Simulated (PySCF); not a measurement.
# How long does PBE0 take for C3H6BN?

C3H6BN (SMILES C#[N+][BH2-]C=C) has 11 atoms, and is taken here as neutral and with spin multiplicity 1. An NMR calculation at the PBE0/pcSseg-1 level (115 basis functions) took 21 s in PySCF, on 1 thread of an Arm Neoverse N1.

Neighbour distances include: C–N 1.15 Å, B–N 1.45 Å, C–C 1.32 Å, B–C 1.62 Å. NMR calculation with field gradients and fields on a grid, computed with PySCF 2.14.0 (with in-house routines). Settings: pcSseg-1 (115 functions); density fitting. PBE0 took 21 s on 1 thread of an Arm Neoverse N1. Result: mean C shielding 53.6 ppm, mean H shielding 27.11 ppm, HOMO–LUMO gap 5.93 eV.

Another geometry was used too. Neighbour distances include: C–N 1.15 Å, B–N 1.45 Å, C–C 1.32 Å, B–C 1.61 Å. Single point, computed with PySCF 2.14.0. Settings: aug-cc-pVDZ (169 functions). TPSSh took 44 s on 1 thread of an Arm Neoverse V2. Result: energy −197.49705 hartree, HOMO–LUMO gap 4.17 eV, dipole 5.55 D.

The TPSSh/aug-cc-pVDZ run was launched with `OMP_NUM_THREADS=1 python run.py`.

Times are wall-clock times, each measured once on a host shared with other jobs, which makes it rough. Results belong to these settings; their convergence is not shown here.
